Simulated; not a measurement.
# How long does r²SCAN take for SiPHO2?

SiPHO2 (SMILES O=[Si]=PO) has 5 atoms, and is taken here as neutral and with spin multiplicity 1. A run at the r²SCAN-D4/def2-SVP level (69 basis functions) finished in 1.7 s, on 1 thread of an Arm Neoverse V2. Every run below took under ten seconds.

Neighbour distances: Si–P 2.12 Å, P–O 1.69 Å, Si–O 1.51 Å, O–H 0.96 Å. Single points, run with an electronic-structure code. Each one ran with 1 thread of an Arm Neoverse V2.
- r²SCAN-D4 (def2-SVP, 69 functions; no search from other starts): 1.7 s; energy −781.41125 hartree
- HF (STO-3G, 29 functions): 0.14 s; energy −770.63141 hartree

No ratio is drawn from the two times, since the runs differ in settings.

The r²SCAN-D4/def2-SVP run was launched with `dft run input.yaml --threads 1 --pin off --max-ram 2610MiB --events-out events.jsonl --progress --plain --runs-dir runs`.

Each time is the wall time of a single run on a shared host, where other jobs can slow it. The program was a development build of December 2026, and later builds may differ in speed. Unless noted, its times include a search for a lower state from other starts. The results hold for the settings shown, and need not be converged.
